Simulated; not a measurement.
# CH4AlN at 6 levels of theory: results, times and hardware

CH4AlN has 7 atoms, and is taken here as neutral and with spin multiplicity 1. A run at the CCSD(T)/def2-TZVPP level (160 basis functions) needed 15 s, on 2 threads of an Arm Neoverse V2.

Neighbour distances include: Al–N 2.12 Å, C–N 1.15 Å, Al–H 1.65 Å, C–H 1.07 Å. No bond of normal length joins CH2AlN and H2, which come within 2.12 Å. Single points, computed with an electronic-structure code. Settings: def2-TZVPP (160 functions). Each one ran with 2 threads of an Arm Neoverse V2.

| Method | Energy (hartree) | Correlation energy (hartree) | HOMO–LUMO gap (eV) | Wall time | Notes |
| --- | --- | --- | --- | --- | --- |
| PBE-D4 | −337.37735 | – | – | 1.2 s |  |
| r²SCAN-D4 | −337.54109 | – | – | 2.8 s |  |
| B3LYP-D4 | −337.66765 | – | – | 1.6 s |  |
| PBE0-D4 | −337.39607 | – | 3.62 | 1.8 s |  |
| ωB97M-V | −337.56718 | – | – | 6.0 s |  |
| CCSD(T) | −336.99900 | −0.50344 | – | 15 s | 7 frozen orbitals |

At the same numerical settings on the same kind of machine, r²SCAN-D4 took about 2.2 times as long as PBE-D4, ωB97M-V about 4.8 times and CCSD(T) about 12 times.

The CCSD(T) run was launched with `dft run in.yaml --threads 2 --pin off --events-out ev --progress --plain --max-ram 4352MiB`.

Each time is the wall time of a single run on a shared host, where other jobs can slow it. The program was a development build of December 2026, and later builds may differ in speed. Unless noted, its times include a search for a lower state from other starts. Results belong to these settings; their convergence is not shown here.
